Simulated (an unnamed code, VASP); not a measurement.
# The cost of calculations on PNO

The system is a periodic cell of composition PNO. A run at the r²SCAN level (24 atoms, 5×4×3 k mesh) needed 4.2 min in the unnamed code, on 1 thread of an AMD EPYC 7R43 (Zen 3).

Cell: 24 atoms, space group P1, edges of 4.490, 7.004 and 9.486 Å, angles of 90.9°, 90.1° and 90.7°, 12.43 Å³ per atom. Single points with forces, stress, populations and field gradients, run with the unnamed code. Settings: a 5×4×3 k mesh; no spin polarisation. Each run used 1 thread of an AMD EPYC 7R43 (Zen 3).

| Method | Basis | Gap (eV) | Pressure (GPa) | Largest force (eV/Å) | Wall time |
| --- | --- | --- | --- | --- | --- |
| PBE | PAW, 420 eV | 5.19 | 7.9 | 0.594 | 2.4 min |
| r²SCAN | PAW, 500 eV | 5.79 | 1.8 | 0.172 | 4.2 min |

No cost ratio is given, since the runs differ in settings.

The cell is the same as above. Single point with forces, stress and field gradients, run with VASP 6.6.1. Settings: plane waves to 580 eV with PAW (N, O, P); a 5×4×3 k mesh; no spin polarisation; r²SCAN on one NVIDIA H100 GPU and 4 MPI ranks on an AMD EPYC 7R13 (Zen 3). Result: gap 5.79 eV, pressure 0.0 GPa, largest force 0.020 eV/Å.

The r²SCAN (unnamed code) run was launched with `dft run input.yaml --threads 1 --pin off --max-ram 2560MiB --backend cpu --events-out ev --progress --plain --runs-dir out`.

Each time is the wall time of a single run on a host shared with other jobs, which makes it rough. The unnamed code was a development build of December 2026, and later builds may differ in speed. Gaps are read on the k mesh, which can miss the band edges. Results belong to these settings; their convergence is not shown here.
